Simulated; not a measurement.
# How long does CCSD(T) take for CH4AlN?

CH4AlN has 7 atoms, and is taken here with a charge of +1 and with spin multiplicity 2. A run at the CCSD(T)/def2-TZVPP level (160 basis functions) needed 44 s, on 2 threads of an Arm Neoverse V2. Every run below took under a minute.

Neighbour distances include: Al–N 1.72 Å, Al–C 1.92 Å, C–N 1.51 Å, Al–H 1.57 Å. Single points, run with an electronic-structure code. Settings: unrestricted. Hardware for each run: 2 threads of an Arm Neoverse V2.

| Method | Basis | Energy (hartree) | Correlation energy (hartree) | Wall time | Notes |
| --- | --- | --- | --- | --- | --- |
| PBE-D4 | def2-TZVPP (160 functions) | −337.11463 | – | 8.5 s |  |
| r²SCAN-D4 | def2-TZVPP (160 functions) | −337.29109 | – | 7.5 s |  |
| B3LYP-D4 | def2-TZVPP (160 functions) | −337.40133 | – | 6.5 s |  |
| PBE0-D4 | def2-TZVPP (160 functions) | −337.14528 | – | 3.7 s |  |
| ωB97M-V | def2-TZVPP (160 functions) | −337.30860 | – | 25 s |  |
| B2PLYP | def2-TZVPP (160 functions) | −337.17115 | – | 14 s | 7 frozen orbitals |
| MP2 | def2-QZVPP (304 functions) | −336.72163 | −0.42425 | 27 s | 7 frozen orbitals |
| CCSD(T) | def2-TZVPP (160 functions) | −336.73422 | −0.44841 | 44 s | 7 frozen orbitals |

No ratio to PBE-D4/def2-TZVPP is drawn for the higher levels, because of different settings or searches for a lower state.

The CCSD(T)/def2-TZVPP run was launched with `dft run in.yaml --threads 2 --pin off --events-out ev --progress --plain --max-ram 4352MiB`.

Times are wall-clock times, each measured once on a host shared with other jobs, which makes it rough. The times of the program are those of a development build of December 2026. Unless noted, its times include a search for a lower state from other starts. Results belong to these settings; their convergence is not shown here.
